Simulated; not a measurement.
# Timings for C2H2N2O2Sn: SVWN5 and revPBE0

C2H2N2O2Sn has 9 atoms, and is taken here with a charge of +1 and with spin multiplicity 2. A run at the revPBE0/def2-mTZVP level (166 basis functions) took 18 s, on 4 threads of an Arm Neoverse V2. Every run below took under a minute.

Neighbour distances: Sn–N 2.01 Å, C–O 1.16 to 1.17 Å, C–N 1.20 Å, Sn–H 1.69 Å. Single points, computed with an electronic-structure code. Settings: unrestricted. Each run used 4 threads of an Arm Neoverse V2.

| Method | Basis | Energy (hartree) | Wall time | Notes |
| --- | --- | --- | --- | --- |
| SVWN5 | STO-3G (59 functions) | −6289.59139 | 0.55 s | no search from other starts |
| revPBE0 | def2-mTZVP (166 functions) | −551.30792 | 18 s | core potential; also forces |

No ratio is drawn from the two times, since the runs differ in settings.

The revPBE0/def2-mTZVP run was launched with `dft run in.yaml --threads 4 --pin off --events-out ev --progress --plain --max-ram 11315MiB`.

Times are wall-clock times, each measured once on a shared host, where other jobs can slow it. The times of the program are those of a development build of December 2026. Unless noted, its times include a search for a lower state from other starts. Results belong to these settings; their convergence is not shown here.
